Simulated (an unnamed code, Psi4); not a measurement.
# NiF2 at 18 levels of theory: results, times and hardware

NiF2 has 3 atoms, and is taken here as neutral and with spin multiplicity 3, which need not be its ground state. A run at the CCSD(T)/def2-TZVPP level (126 basis functions) needed 50 s in the unnamed code, on 2 threads of an Intel Xeon Platinum 8488C (Sapphire Rapids), building on an earlier run.

Neighbour distances: Ni–F 1.71 Å. Single points, run with the unnamed code. Settings: unrestricted; no search from other starts; started from an earlier run. Each run used 2 threads of an Intel Xeon Platinum 8488C (Sapphire Rapids).

| Method | Basis | Energy (hartree) | Correlation energy (hartree) | Wall time | Notes |
| --- | --- | --- | --- | --- | --- |
| BLYP-D4 | def2-TZVP (107 functions) | −1708.24689 | – | 4.1 s |  |
| revPBE-D4 | def2-TZVP (107 functions) | −1707.99612 | – | 4.1 s |  |
| B97M-V | def2-TZVP (107 functions) | −1707.76236 | – | 17 s |  |
| r²SCAN-D4 | def2-TZVP (107 functions) | −1708.06452 | – | 11 s |  |
| HF | def2-TZVP (107 functions) | −1705.89166 | – | 18 s |  |
| B3LYP-D4 | def2-TZVP (107 functions) | −1708.19992 | – | 17 s |  |
| HSE06-D4 | def2-TZVP (107 functions) | −1707.70914 | – | 19 s |  |
| ωB97M-V | def2-TZVP (107 functions) | −1708.01778 | – | 60 s |  |
| B2PLYP | def2-TZVP (107 functions) | −1707.82202 | – | 29 s | 7 frozen orbitals |
| MP2 | def2-TZVP (107 functions) | −1706.93529 | −1.04362 | 12 s | 7 frozen orbitals |
| RPA@PBE | def2-TZVP (107 functions) | −1707.29596 | −1.58406 | 5.5 s | 7 frozen orbitals |
| CCSD(T) | def2-TZVPP (126 functions) | −1707.07337 | −1.17542 | 50 s | 7 frozen orbitals |

No ratio to BLYP-D4/def2-TZVP is drawn for the higher levels, because of different settings or a start from an earlier run.

Neighbour distances at the start: Ni–F 1.75 to 1.76 Å. Geometry optimisations, run with the unnamed code. Settings: x2c-TZVPPall (126 functions); unrestricted.

| Method | Energy (hartree) | Wall time | Hardware | Notes |
| --- | --- | --- | --- | --- |
| PBE | −1720.22169 | 29 s | 4 threads, Arm Neoverse V1 |  |
| r²SCAN | −1720.52968 | 3.7 min | 4 threads, Arm Neoverse V1 |  |
| PBE0 | −1720.19126 | 3.1 min | 4 threads, Arm Neoverse V1 |  |
| B2PLYP | −1720.32367 | 93 s | 4 threads, Intel Xeon 6975P-C (Granite Rapids) | 7 frozen orbitals |

No ratio to PBE is drawn for r²SCAN, PBE0 or B2PLYP, because of different hardware or possibly different numbers of steps.

Another geometry was used too. Neighbour distances: Ni–F 1.68 Å. Single points, run with Psi4 1.11. Settings: unrestricted.

| Method | Basis | Energy (hartree) | Correlation energy (hartree) | Notes |
| --- | --- | --- | --- | --- |
| tau-HCTH | aug-cc-pVTZ-DK (185 functions) | −1721.41646 | – | sfX2C; density fitting; also forces |
| ωB97X-D3 | aug-cc-pVTZ (185 functions) | −1708.17147 | – | density fitting |
| B2PLYP | aug-cc-pVDZ (105 functions) | −1707.77621 | – | 7 frozen orbitals; density fitting for correlation |
| MP2 | cc-pV(D+d)Z (71 functions) | −1706.51382 | −0.67434 | 11 frozen orbitals; density fitting; density fitting for correlation |
| MP3 | cc-pVDZ (71 functions) | −1706.48101 | −0.64465 | 11 frozen orbitals; density fitting; density fitting for correlation |

No ratio to tau-HCTH/aug-cc-pVTZ-DK is drawn for the higher levels, since the runs differ in hardware and settings.

The CCSD(T)/def2-TZVPP run was launched with `dft run in.yaml --threads 2 --pin off --events-out ev --progress --plain --max-ram 4352MiB`.

Each time is the wall time of a single run on a shared host, where other jobs can slow it. The times of the unnamed code are those of a development build of December 2026. Unless noted, its times include a search for a lower state from other starts. The results hold for the settings shown, and need not be converged.
